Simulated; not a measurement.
# C5H4O at 2 levels of theory: results, times and hardware

C5H4O (SMILES C#CC(C)=C=O) has 10 atoms, and is taken here as neutral and with spin multiplicity 1. A run at the r²SCAN-D4/def2-SVP level (104 basis functions) finished in 1.5 s, on 2 threads of an Arm Neoverse V2.

Neighbour distances: C–O 1.16 Å, C–C 1.20 to 1.51 Å, C–H 1.05 to 1.09 Å. Single points, computed with an electronic-structure code. Each run used 2 threads of an Arm Neoverse V2.
- r²SCAN-D4 (def2-SVP, 104 functions; no search from other starts): 1.5 s; energy −267.70234 hartree
- HF (STO-3G, 34 functions): 0.12 s; energy −263.03612 hartree

No ratio is drawn from the two times, since the runs differ in settings.

The r²SCAN-D4/def2-SVP run was launched with `dft run input.yaml --threads 2 --pin off --max-ram 4350MiB --events-out events.jsonl --progress --plain --runs-dir runs`.

Times are wall-clock times, each measured once on a host shared with other jobs, which makes it rough. The times of the program are those of a development build of December 2026. Unless noted, its times include a search for a lower state from other starts. Results belong to these settings; their convergence is not shown here.
